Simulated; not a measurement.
# The cost of calculations on C3H5FOSi

C3H5FOSi (SMILES CC1(F)[SiH2]C1=O) has 11 atoms, and is taken here as neutral and with spin multiplicity 1. A run at the CCSD(T)/def2-TZVPP level (267 basis functions) needed 5.6 min, on 4 threads of an Arm Neoverse V1. Every run below took under ten minutes.

Neighbour distances include: Si–C 1.91 to 1.93 Å, C–F 1.36 Å, C–O 1.19 Å, C–C 1.49 to 1.51 Å. Single points, run with an electronic-structure code. Each run used 4 threads of an Arm Neoverse V1.

| Method | Basis | Energy (hartree) | Correlation energy (hartree) | HOMO–LUMO gap (eV) | Dipole (D) | Wall time | Notes |
| --- | --- | --- | --- | --- | --- | --- | --- |
| PBE-D4 | def2-TZVPP (267 functions) | −581.47018 | – | 2.49 | 3.10 | 3.3 s | also forces |
| r²SCAN-D4 | def2-TZVPP (267 functions) | −581.75950 | – | 2.86 | 3.29 | 7.0 s | also forces |
| PBE0-D4 | def2-TZVPP (267 functions) | −581.49780 | – | 4.79 | – | 4.0 s |  |
| ωB97M-V | def2-TZVPP (267 functions) | −581.80932 | – | 9.12 | 3.55 | 17 s | also forces |
| ωB97X-V | def2-TZVPP (267 functions) | −581.78751 | – | 9.34 | – | 10 s |  |
| B2PLYP | def2-TZVPP (267 functions) | −581.59910 | – | – | – | 8.0 s | 10 frozen orbitals |
| MP2 | def2-QZVPP (505 functions) | −580.96629 | −1.16915 | – | – | 39 s | 10 frozen orbitals |
| CCSD(T) | def2-TZVPP (267 functions) | −580.94229 | −1.16697 | – | – | 5.6 min | 10 frozen orbitals |

On like hardware and at like settings, r²SCAN-D4/def2-TZVPP took about 2.1 times as long as PBE-D4/def2-TZVPP, and ωB97M-V/def2-TZVPP about 5.0 times. No ratio to PBE-D4/def2-TZVPP is drawn for the other higher levels, since the runs differ in settings.

The CCSD(T)/def2-TZVPP run was launched with `dft run in.yaml --threads 4 --pin off --events-out ev --progress --plain --max-ram 10444MiB`.

Each time is the wall time of a single run on a host shared with other jobs, which makes it rough. The times of the program are those of a development build of December 2026. Unless noted, its times include a search for a lower state from other starts. The results hold for the settings shown, and need not be converged.
